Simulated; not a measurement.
# How long does MP2 take for BSiF2?

BSiF2 (SMILES FB(F)[Si]) has 4 atoms, and is taken here as neutral and with spin multiplicity 2. A run at the MP2/def2-TZVPP level (135 basis functions) finished in 46 s, on 1 thread of an Intel Xeon at 2.5 GHz (Skylake/Cascade Lake).

Neighbour distances: B–Si 2.05 Å, B–F 1.33 Å. Single points, computed with an electronic-structure code. Settings: unrestricted. Hardware for each run: 1 thread of an Intel Xeon at 2.5 GHz (Skylake/Cascade Lake).

| Method | Basis | Energy (hartree) | Correlation energy (hartree) | Dipole (D) | Wall time | Notes |
| --- | --- | --- | --- | --- | --- | --- |
| PBE0 | def2-TZVPD (160 functions) | −513.80976 | – | 1.28 | 28 s | also forces |
| MP2 | def2-TZVPP (135 functions) | −513.29727 | −0.65110 | – | 46 s | 8 frozen orbitals |
| CCSD(T) | def2-SVP (60 functions) | −512.79968 | −0.53543 | – | 17 s | 8 frozen orbitals |

No ratio to PBE0/def2-TZVPD is drawn for MP2/def2-TZVPP or CCSD(T)/def2-SVP, since the runs differ in settings. ⟨S²⟩ of the unrestricted determinant reaches 0.95, against 0.75 for a pure spin state.

Another geometry was used too. Neighbour distances: B–Si 1.95 Å, B–F 1.35 Å. Single point, computed with an electronic-structure code. Settings: def2-SVP (60 functions); unrestricted; no search from other starts. r²SCAN-D4 took 3.3 s on 1 thread of an Intel Xeon at 2.5 GHz (Skylake/Cascade Lake). Result: energy −513.64943 hartree.

The MP2/def2-TZVPP run was launched with `dft run input.yaml --threads 1 --pin off --max-ram 2610MiB --events-out events.jsonl --progress --plain --runs-dir runs`.

Times are wall-clock times, each measured once on a host shared with other jobs, which makes it rough. The program was a development build of December 2026, and later builds may differ in speed. Unless noted, its times include a search for a lower state from other starts. Results belong to these settings; their convergence is not shown here.
